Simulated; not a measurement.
# The cost of calculations on BSiPH3

BSiPH3 (SMILES B1[SiH2][P]1) has 6 atoms, and is taken here as neutral and with spin multiplicity 2. A run at the CCSD(T)/def2-SVP level (65 basis functions) took 7.2 s, on 1 thread of an Intel Xeon at 2.5 GHz (Skylake/Cascade Lake).

Neighbour distances include: Si–P 2.19 Å, B–P 1.75 Å, B–Si 2.11 Å, Si–H 1.49 Å. Single points, computed with an electronic-structure code. Settings: unrestricted. Each one ran with 1 thread of an Intel Xeon at 2.5 GHz (Skylake/Cascade Lake).
- PBE0 (def2-TZVPD, 150 functions; also forces): 17 s; energy −657.17333 hartree, dipole 1.09 D
- MP2 (def2-TZVPP, 157 functions; 11 frozen orbitals): 16 s; energy −656.41994 hartree, correlation energy −0.35632 hartree
- CCSD(T) (def2-SVP, 65 functions; 11 frozen orbitals): 7.2 s; energy −656.15685 hartree, correlation energy −0.34252 hartree

No ratio to PBE0/def2-TZVPD is drawn for MP2/def2-TZVPP or CCSD(T)/def2-SVP, since the runs differ in settings.

Another geometry was used too. Neighbour distances include: Si–P 2.25 Å, B–P 1.75 Å, B–Si 1.99 Å, Si–H 1.47 Å. Single point, run with an electronic-structure code. Settings: def2-SVP (65 functions); unrestricted; no search from other starts. r²SCAN-D4 took 5.1 s on 1 thread of an Intel Xeon at 2.5 GHz (Skylake/Cascade Lake). Result: energy −657.14295 hartree.

The CCSD(T)/def2-SVP run was launched with `dft run input.yaml --threads 1 --pin off --max-ram 2610MiB --events-out events.jsonl --progress --plain --runs-dir runs`.

Each time is the wall time of a single run on a shared host, where other jobs can slow it. The times of the program are those of a development build of December 2026. Unless noted, its times include a search for a lower state from other starts. Results belong to these settings; their convergence is not shown here.
